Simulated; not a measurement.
Cu2S2 at 3 levels of theory: results, times and hardware

Cu2S2 has 4 atoms, and is taken here with a charge of +1 and with spin multiplicity 2. A run at the PBE0-D4/def2-TZVP level (164 basis functions) needed 39 s, on 4 threads of an Arm Neoverse V1.

Neighbour distances: Cu–Cu 2.53 Å, Cu–S 2.14 Å. Single points, run with an electronic-structure code. Settings: def2-TZVP (164 functions); unrestricted; no search from other starts. Each run used 4 threads of an Arm Neoverse V1.

Method     Energy (hartree)  Wall time  Notes
PBE-D4     −4076.42267       6.0 s      started from an earlier run
r²SCAN-D4  −4077.15715       35 s       started from an earlier run
PBE0-D4    −4076.44136       39 s

No ratio to PBE-D4 is drawn for r²SCAN-D4 or PBE0-D4, because of different settings or a start from an earlier run. ⟨S²⟩ of the unrestricted determinant reaches 1.43, against 0.75 for a pure spin state.

The PBE0-D4 run was launched with:
    dft run in.yaml --threads 4 --pin off --events-out ev --progress --plain --max-ram 4787MiB

Times are wall-clock times, each measured once on a host shared with other jobs, which makes it rough. The times of the program are those of a development build of December 2026. The results hold for the settings shown, and need not be converged.
